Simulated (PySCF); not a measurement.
How long does PBE0 take for C5H10GeO?

C5H10GeO (SMILES CC1=CCC1[O][GeH3]) has 17 atoms, and is taken here as neutral and with spin multiplicity 1. An NMR calculation at the PBE0/pcSseg-1 level (193 basis functions) finished in 61 s in PySCF, on 1 thread of an Arm Neoverse N1.

Neighbour distances include: Ge–O 1.79 Å, C–O 1.40 Å, C–C 1.34 to 1.56 Å, Ge–H 1.53 to 1.54 Å. NMR calculations, run with PySCF 2.14.0 (with in-house routines). Settings: pcSseg-1 (193 functions); density fitting. Each one ran with 1 thread of an Arm Neoverse N1.

Method  Mean C shielding (ppm)  Mean H shielding (ppm)  HOMO–LUMO gap (eV)  Wall time  Notes
PBE     94.2                    27.59                   4.99                66 s
PBE0    99.0                    27.75                   7.08                61 s       also field gradients

No ratio is drawn from the two times, since the runs differ in settings.

Times are wall-clock times, each measured once on a host shared with other jobs, which makes it rough. The results hold for the settings shown, and need not be converged.
